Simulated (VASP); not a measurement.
# How long does r²SCAN take for ScIn3As?

The system is a crystal of composition ScIn3As. A run at the r²SCAN level (5 atoms, 6×6×6 k mesh) finished in 10 min in VASP, with 1 MPI rank on an AMD EPYC (Zen 5).

Cell: 5 atoms, space group P4mm, edges of 5.114, 5.114 and 5.369 Å, angles of 90°, 28.08 Å³ per atom. Single points with forces and stress, computed with VASP 6.6.1. Settings: a 6×6×6 k mesh; no spin polarisation.

| Method | Basis | Gap (eV) | Pressure (GPa) | Largest force (eV/Å) | Wall time | Hardware |
| --- | --- | --- | --- | --- | --- | --- |
| PBE | PAW (As, In_d, Sc_sv), 520 eV | none | 0.0 | 0.005 | 7.8 min | 1 MPI rank, virtual AMD Turin |
| r²SCAN | PAW (As, In_d, Sc_sv), 550 eV | none | −1.1 | 0.204 | 10 min | 1 MPI rank, AMD EPYC (Zen 5) |

No cost ratio is given, since the runs differ in hardware and settings. The time of r²SCAN includes a first step with PBE, which took 2.0 min. A busy host probably lengthened the run of PBE.

Each step of the r²SCAN run was launched with `mpirun -np 1 vasp_std > vasp.out`.

Each time is the wall time of a single run on a shared host, where other jobs can slow it. The results hold for the settings shown, and need not be converged.
